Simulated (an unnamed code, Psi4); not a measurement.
# CrO2Cl2: results and run times by method

CrO2Cl2 (SMILES [O]=[Cr](=[O])([Cl])[Cl]) has 5 atoms, and is taken here as neutral and with spin multiplicity 1. A run at the CCSD(T)/def2-TZVPP level (210 basis functions) finished in 3.7 min in the unnamed code, on 4 threads of an Intel Xeon Platinum 8488C (Sapphire Rapids). Every run below took under five minutes.

Neighbour distances: Cr–Cl 2.10 Å, Cr–O 1.54 Å. Single points, run with the unnamed code. Each run used 4 threads of an Intel Xeon Platinum 8488C (Sapphire Rapids).

| Method | Basis | Energy (hartree) | Correlation energy (hartree) | HOMO–LUMO gap (eV) | Dipole (D) | Wall time | Notes |
| --- | --- | --- | --- | --- | --- | --- | --- |
| LDA | def2-TZVPP (210 functions) | −2109.34116 | – | 2.60 | – | 2.3 s |  |
| BLYP-D4 | def2-TZVPP (210 functions) | −2115.63428 | – | 2.62 | – | 2.8 s |  |
| B97M-V | def2-TZVPP (210 functions) | −2115.00581 | – | 3.00 | – | 5.5 s |  |
| r²SCAN-D4 | def2-TZVPP (210 functions) | −2115.41287 | – | 2.92 | 0.72 | 4.5 s | also forces |
| HSE06-D4 | def2-TZVPP (210 functions) | −2114.79879 | – | 3.99 | – | 4.2 s |  |
| LC-ωPBE | def2-TZVPP (210 functions) | −2114.94959 | – | 9.47 | – | 3.2 s |  |
| PBE0-D4 | def2-TZVPP (210 functions) | −2114.82726 | – | 4.77 | – | 3.5 s |  |
| B2PLYP | def2-TZVPP (210 functions) | −2115.08003 | – | – | – | 9.0 s | 17 frozen orbitals |
| MP2 | def2-QZVPP (347 functions) | −2113.90738 | −1.94006 | – | – | 67 s | 17 frozen orbitals |
| RPA@PBE | def2-TZVPP (210 functions) | −2114.15896 | −2.35808 | – | – | 5.5 s | 17 frozen orbitals |
| CCSD(T) | def2-TZVPP (210 functions) | −2113.62302 | −1.70986 | – | – | 3.7 min | 17 frozen orbitals |

At the same numerical settings on the same kind of machine, B2PLYP/def2-TZVPP took about 3.9 times as long as LDA/def2-TZVPP, RPA@PBE/def2-TZVPP about 2.4 times and CCSD(T)/def2-TZVPP about 95 times. No ratio to LDA/def2-TZVPP is drawn for r²SCAN-D4/def2-TZVPP or MP2/def2-QZVPP, since the runs differ in settings.

Neighbour distances: Cr–Cl 2.10 Å, Cr–O 1.54 Å. Single points, computed with Psi4 1.11. Settings: def2-SVP (95 functions).

| Method | Energy (hartree) | Correlation energy (hartree) | HOMO–LUMO gap (eV) | Dipole (D) | Notes |
| --- | --- | --- | --- | --- | --- |
| SVWN5 | −2108.70444 | – | 2.53 | 0.87 | also forces |
| r²SCAN | −2114.75659 | – | 2.81 | 0.68 | also forces |
| HF | −2111.21726 | – | 11.45 | 0.67 | also forces |
| ωB97X | −2114.77577 | – | 8.80 | 0.35 | also forces |
| B2PLYP | −2114.27841 | – | – | – | 17 frozen orbitals; density fitting for correlation |
| MP2 | −2112.64681 | −1.42955 | – | – | 17 frozen orbitals |
| MP3 | −2112.18501 | −0.96775 | – | – | 17 frozen orbitals |
| CCSD(T) | −2112.51367 | −1.29641 | – | – | 17 frozen orbitals |

MP2 gives 110 % of the correlation energy of CCSD(T).

The CCSD(T)/def2-TZVPP run was launched with `dft run in.yaml --threads 4 --pin off --events-out ev --progress --plain --max-ram 10444MiB`.

Each time is the wall time of a single run on a host shared with other jobs, which makes it rough. The times of the unnamed code are those of a development build of December 2026. Unless noted, its times include a search for a lower state from other starts. The results hold for the settings shown, and need not be converged.
